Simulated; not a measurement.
The cost of calculations on ZnGa31P32

The system is a supercell of composition ZnGa31P32 with a charge of +1 per cell. A run at the HSE06 level (64 atoms, 1×1×1 shifted k mesh) finished in 44 s, on one NVIDIA GB200 GPU and 8 threads of an Arm Neoverse V2.

Cell: 64 atoms, edges of 10.877 Å, angles of 90°, 20.11 Å³ per atom. Single point with forces, populations and analysis of states, run with an electronic-structure code. Settings: plane waves to 420 eV with PAW; a 1×1×1 shifted k mesh; spin-polarised; symmetry off. HSE06 took 44 s on one NVIDIA GB200 GPU and 8 threads of an Arm Neoverse V2. Result: largest force 0.229 eV/Å.

At one k point in this cell, the results of HSE06 may be off.

Starting cell: 64 atoms, edges of 10.877 Å, angles of 90°, 20.11 Å³ per atom. Its atoms' positions may differ from those above. Relaxation of the atoms, run with an electronic-structure code. Further output: populations. Settings: plane waves to 420 eV with PAW; a 1×1×1 shifted k mesh; spin-polarised; symmetry off. PBEsol took 4.3 s on one NVIDIA GB200 GPU and 8 threads of an Arm Neoverse V2. Result: gap 0.06 eV, net moment 1.83 μB.

The HSE06 run was launched with:
    dft run in.yaml --threads 8 --pin off --max-ram 118750MiB --runs-dir r --events-out ev --progress --plain --backend cuda --devices 0, --max-vram 170GiB

Times are wall-clock times, each measured once on a host shared with other jobs, which makes it rough. Other jobs may have used the GPU too. The program was a development build of December 2026, and later builds may differ in speed. With spin, its times can include a search for a lower state. Gaps lie between the cell's highest filled and lowest empty level on the k mesh. Results belong to these settings; their convergence is not shown here.
